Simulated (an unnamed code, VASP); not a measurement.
# What HSE06 cost for B32P33

The system is a supercell of composition B32P33 with a charge of +1 per cell. A run at the HSE06 level (65 atoms, 1×1×1 k mesh) needed 7.7 min in VASP, with 1 MPI rank on an Intel Xeon.

Cell: 65 atoms, edges of 9.040 Å, angles of 90°, 11.37 Å³ per atom. Single points with forces and populations, run with the unnamed code. Settings: no spin polarisation. Each run used one NVIDIA H100 GPU and 2 threads of an AMD EPYC 7R13 (Zen 3).
- PBE (plane waves to 420 eV with PAW; 1×1×1 shifted mesh; symmetry off; also analysis of states): gap 0.98 eV, largest force 0.080 eV/Å
- PBEsol (plane waves to 420 eV with PAW; 2×2×2 shifted mesh): gap 0.90 eV, largest force 0.457 eV/Å
- r²SCAN (plane waves to 500 eV with PAW; 1×1×1 shifted mesh; symmetry off; also analysis of states): gap 1.14 eV, largest force 0.458 eV/Å

No ratio to PBE is drawn for r²SCAN, since the runs differ in settings.

The cell is the same as above. Single points with forces and stress, computed with VASP 6.6.1. Settings: plane waves to 420 eV with PAW (B, P); a 1×1×1 k mesh; no spin polarisation. Each one ran with 1 MPI rank on an Intel Xeon.
- PBEsol: 2.4 min; largest force 0.686 eV/Å
- HSE06 (PRECFOCK = Fast): 7.7 min; largest force 0.438 eV/Å

At the same numerical settings on the same kind of machine, HSE06 took about 3.3 times as long as PBEsol. The time of HSE06 includes a first step with PBE, which took 1.7 min.

Each step of the HSE06 run was launched with `mpirun -np 1 vasp_gam > vasp.out`.

Each time is the wall time of a single run on a host shared with other jobs, which makes it rough. Gaps lie between the cell's highest filled and lowest empty level on the k mesh. The results hold for the settings shown, and need not be converged.
